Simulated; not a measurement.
The cost of calculations on Pd16CO

The system is a slab of composition Pd16CO. A run at the r²SCAN level (18 atoms, 6×6×1 k mesh) finished in 92 s, on 4 threads of an Intel Xeon 6975P-C (Granite Rapids). Every run below took under five minutes.

Cell: 18 atoms, edges of 5.501, 5.501 and 23.238 Å, angles of 90°, 90° and 60°. Single points with forces, run with an electronic-structure code. Settings: a 6×6×1 k mesh; no spin polarisation.

Method         Basis        Gap (eV)  Largest force (eV/Å)  Wall time  Hardware
PBE            PAW, 420 eV  none      0.363                 5.6 s      1 × NVIDIA H100 + 2 threads, AMD EPYC 7R13 (Zen 3)
revPBE-D3(BJ)  PAW, 420 eV  none      0.334                 6.0 s      1 × NVIDIA H100 + 2 threads, AMD EPYC 7R13 (Zen 3)
r²SCAN         PAW, 500 eV  none      0.853                 92 s       4 threads, Intel Xeon 6975P-C (Granite Rapids)
r²SCAN         PAW, 500 eV  none      0.853                 6.6 s      1 × NVIDIA H100 + 2 threads, AMD EPYC 7R13 (Zen 3)

No ratio to PBE is drawn for r²SCAN (CPU) or r²SCAN (GPU), since the runs differ in hardware or settings.

The r²SCAN (CPU) run was launched with:
    dft run input.yaml --threads 4 --pin off --max-ram 8192MiB --backend cpu --events-out ev --progress --plain --runs-dir out

Times are wall-clock times, each measured once on a host shared with other jobs, which makes it rough. Other jobs may have used the GPU too. The times of the program are those of a development build of December 2026. Results belong to these settings; their convergence is not shown here.
